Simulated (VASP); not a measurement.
# Timings for Na3Mn2SbO6: PBE and r²SCAN

The system is a crystal of composition Na3Mn2SbO6. A run at the r²SCAN level (12 atoms, 5×5×4 k mesh) finished in 9.5 min in VASP, with 1 MPI rank on an Intel Xeon Platinum 8481C (Sapphire Rapids). Every run below took under ten minutes.

Cell: 12 atoms, space group C2/m, edges of 5.479, 5.479 and 5.711 Å, angles of 99.4°, 99.4° and 119.9°, 11.72 Å³ per atom. Single points with forces and stress, computed with VASP 6.6.1.

| Method | Basis | k mesh | Gap (eV) | Pressure (GPa) | Largest force (eV/Å) | Net moment (μB) | Wall time | Hardware | Notes |
| --- | --- | --- | --- | --- | --- | --- | --- | --- | --- |
| PBE-D3(BJ)+U | PAW (Mn_pv, Na_pv, O, Sb), 600 eV | 4×4×4 | 1.19 | 3.6 | 0.771 | 10.00 | 8.4 min | 1 MPI rank, Intel Xeon Platinum 8488C (Sapphire Rapids) | U = 3.9 eV on Mn; spin-polarised; also populations and fields on a grid |
| r²SCAN | PAW (Mn_pv, Na_pv, O, Sb), 520 eV | 5×5×4 | none | −10.7 | 1.222 | – | 9.5 min | 1 MPI rank, Intel Xeon Platinum 8481C (Sapphire Rapids) | no spin polarisation |

No cost ratio is given, since the runs differ in hardware and settings. The forces show that the atoms are well away from equilibrium. The time of r²SCAN includes a first step with PBE, which took 2.8 min.

Each step of the r²SCAN run was launched with `mpirun -np 1 vasp_std > vasp.out`.

Each time is the wall time of a single run on a host shared with other jobs, which makes it rough. Gaps are read on the k mesh, which can miss the band edges. The results hold for the settings shown, and need not be converged.
